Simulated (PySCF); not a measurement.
# SnSiNH4F3 at 9 levels of theory: results, times and hardware

SnSiNH4F3 has 10 atoms, and is taken here as neutral and with spin multiplicity 1. A run at the CCSD(T)/def2-SVP level (120 basis functions) finished in 1.7 min in PySCF, on 2 threads of an AMD EPYC 9R45 (Zen 5). Every run below took under five minutes.

Neighbour distances include: Sn–F 1.89 Å, Sn–N 1.96 Å, Si–N 1.74 Å, Si–H 1.48 to 1.49 Å. Single points, computed with PySCF 2.14.0. Settings: density fitting; core potential. Each run used 2 threads of an AMD EPYC 9R45 (Zen 5).

| Method | Basis | Energy (hartree) | Correlation energy (hartree) | HOMO–LUMO gap (eV) | Dipole (D) | Wall time | Notes |
| --- | --- | --- | --- | --- | --- | --- | --- |
| PBE-D4 | def2-TZVPP (272 functions) | −860.27675 | – | 3.66 | 3.36 | 19 s |  |
| SVWN5 | def2-TZVPP (272 functions) | −856.92993 | – | 3.42 | 3.51 | 14 s |  |
| r²SCAN-D4 | def2-TZVPP (272 functions) | −860.68248 | – | 4.24 | 3.45 | 30 s |  |
| B3LYP-D4 | def2-TZVPP (272 functions) | −860.88447 | – | 5.51 | 3.54 | 13 s |  |
| PBE0-D4 | def2-TZVPP (272 functions) | −860.31227 | – | 6.09 | 3.52 | 13 s |  |
| ωB97M-V | def2-TZVPP (272 functions) | −860.61470 | – | 10.45 | 3.48 | 90 s |  |
| PBE-QIDH | def2-TZVPP (272 functions) | −859.98850 | – | – | – | 16 s | 13 frozen orbitals |
| MP2 | def2-TZVPP (272 functions) | −859.08281 | −1.40225 | – | – | 5.7 s | 13 frozen orbitals |
| CCSD(T) | def2-SVP (120 functions) | −858.08474 | −0.98970 | – | – | 1.7 min | 13 frozen orbitals |

On like hardware and at like settings, ωB97M-V/def2-TZVPP took about 4.8 times as long as PBE-D4/def2-TZVPP, PBE-QIDH/def2-TZVPP about 0.84 times and MP2/def2-TZVPP about 0.31 times. A ratio under one can come from fewer iterations or a quieter host. No ratio to PBE-D4/def2-TZVPP is drawn for CCSD(T)/def2-SVP, since the runs differ in settings.

The CCSD(T)/def2-SVP run was launched with `python input.py`.

Each time is the wall time of a single run on a host shared with other jobs, which makes it rough. The results hold for the settings shown, and need not be converged.
